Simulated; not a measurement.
# The cost of calculations on C4H4F6O

C4H4F6O (SMILES FC(F)OC(F)C(F)C(F)F) has 15 atoms, and is taken here as neutral and with spin multiplicity 1. A run at the CCSD(T)/def2-TZVPP level (397 basis functions) took 53 s, on one NVIDIA H100 GPU and 4 threads of an AMD EPYC 7R13 (Zen 3). Every run below took under a minute.

Neighbour distances: C–F 1.33 to 1.37 Å, C–O 1.37 to 1.39 Å, C–C 1.52 Å, C–H 1.09 to 1.10 Å. Single points, run with an electronic-structure code. Each one ran with one NVIDIA H100 GPU and 4 threads of an AMD EPYC 7R13 (Zen 3).

| Method | Basis | Energy (hartree) | Correlation energy (hartree) | HOMO–LUMO gap (eV) | Dipole (D) | Wall time | Notes |
| --- | --- | --- | --- | --- | --- | --- | --- |
| LDA | def2-TZVPP (397 functions) | −823.75974 | – | 7.92 | – | 7.0 s |  |
| BLYP-D4 | def2-TZVPP (397 functions) | −829.37511 | – | 8.12 | – | 7.0 s |  |
| B97M-V | def2-TZVPP (397 functions) | −829.23697 | – | 9.02 | – | 9.5 s |  |
| r²SCAN-D4 | def2-TZVPP (397 functions) | −829.11232 | – | 8.88 | 1.72 | 8.0 s | also forces |
| HSE06-D4 | def2-TZVPP (397 functions) | −828.62202 | – | 10.19 | – | 3.6 s |  |
| PBE0-D4 | def2-TZVPP (397 functions) | −828.65778 | – | 10.99 | – | 9.5 s |  |
| r²SCAN0-D4 | def2-TZVPP (397 functions) | −829.00309 | – | 11.55 | – | 4.4 s |  |
| B2PLYP | def2-TZVPP (397 functions) | −828.97575 | – | – | – | 8.0 s | 11 frozen orbitals |
| MP2 | def2-QZVPP (747 functions) | −828.26007 | −2.56849 | – | – | 8.5 s | 11 frozen orbitals |
| RPA@PBE | def2-TZVPP (397 functions) | −829.09632 | −3.57983 | – | – | 4.8 s | 11 frozen orbitals |
| CCSD(T) | def2-TZVPP (397 functions) | −828.12376 | −2.46754 | – | – | 53 s | 11 frozen orbitals |

No ratio to LDA/def2-TZVPP is drawn for the higher levels, because of different settings or a GPU on a shared host.

The CCSD(T)/def2-TZVPP run was launched with `dft run in.yaml --threads 4 --pin off --events-out ev --progress --plain --max-ram 66560MiB --backend cuda --devices 0, --max-vram 37GiB`.

Each time is the wall time of a single run on a host shared with other jobs, which makes it rough. Other jobs may have used the GPU too. The times of the program are those of a development build of December 2026. Unless noted, its times include a search for a lower state from other starts. Results belong to these settings; their convergence is not shown here.
